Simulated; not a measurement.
# The cost of calculations on C54H20S18

C54H20S18 has 92 atoms, and is taken here with a charge of +1 and with spin multiplicity 2. A run at the PBE0-D4/def2-SVP level (1180 basis functions) finished in 34 s, on one NVIDIA H100 GPU and 11 threads of an AMD EPYC 7R13 (Zen 3). Every run below took under a minute.

Neighbour distances: C–S 1.74 to 1.77 Å, C–C 1.38 to 1.44 Å, C–H 1.10 Å. Single points, run with an electronic-structure code. Settings: def2-SVP (1180 functions); unrestricted; no search from other starts; density fitting. Each run used one NVIDIA H100 GPU and 11 threads of an AMD EPYC 7R13 (Zen 3).
- PBE-D4 (started from an earlier run): 13 s; energy −9228.02011 hartree
- BHLYP-D4 (started from an earlier run): 57 s; energy −9232.12029 hartree
- PBE0-D4: 34 s; energy −9228.63300 hartree

No ratio to PBE-D4 is drawn for BHLYP-D4 or PBE0-D4, because of different settings or a start from an earlier run. ⟨S²⟩ of the unrestricted determinant reaches 0.92, against 0.75 for a pure spin state.

The PBE0-D4 run was launched with `dft run in.yaml --threads 11 --pin off --events-out ev --progress --plain --max-ram 174080MiB --backend cuda --devices 0, --max-vram 75GiB`.

Each time is the wall time of a single run on a shared host, where other jobs can slow it. The times of the program are those of a development build of December 2026. Results belong to these settings; their convergence is not shown here.
